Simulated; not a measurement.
Timings for SnSi2H6: HF and r²SCAN

SnSi2H6 (SMILES [SiH][SnH2][SiH3]) has 9 atoms, and is taken here as neutral and with spin multiplicity 1. A run at the r²SCAN-D4/def2-SVP level (92 basis functions) took 1.7 s, on 2 threads of an Intel Xeon Platinum 8259CL (Cascade Lake). Every run below took under ten seconds.

Neighbour distances: Sn–Si 2.55 to 2.58 Å, Sn–H 1.73 to 1.74 Å, Si–H 1.46 to 1.50 Å. Single points, computed with an electronic-structure code. Each one ran with 2 threads of an Intel Xeon Platinum 8259CL (Cascade Lake).

Method     Basis                    Energy (hartree)  HOMO–LUMO gap (eV)  Wall time  Notes
r²SCAN-D4  def2-SVP (92 functions)  −796.63022        1.76                1.7 s      no search from other starts; core potential
HF         STO-3G (51 functions)    −6537.94191       –                   0.73 s

No ratio is drawn from the two times, since the runs differ in settings.

The r²SCAN-D4/def2-SVP run was launched with:
    dft run input.yaml --threads 2 --pin off --max-ram 4350MiB --events-out events.jsonl --progress --plain --runs-dir runs

Times are wall-clock times, each measured once on a host shared with other jobs, which makes it rough. The program was a development build of December 2026, and later builds may differ in speed. Unless noted, its times include a search for a lower state from other starts. Results belong to these settings; their convergence is not shown here.
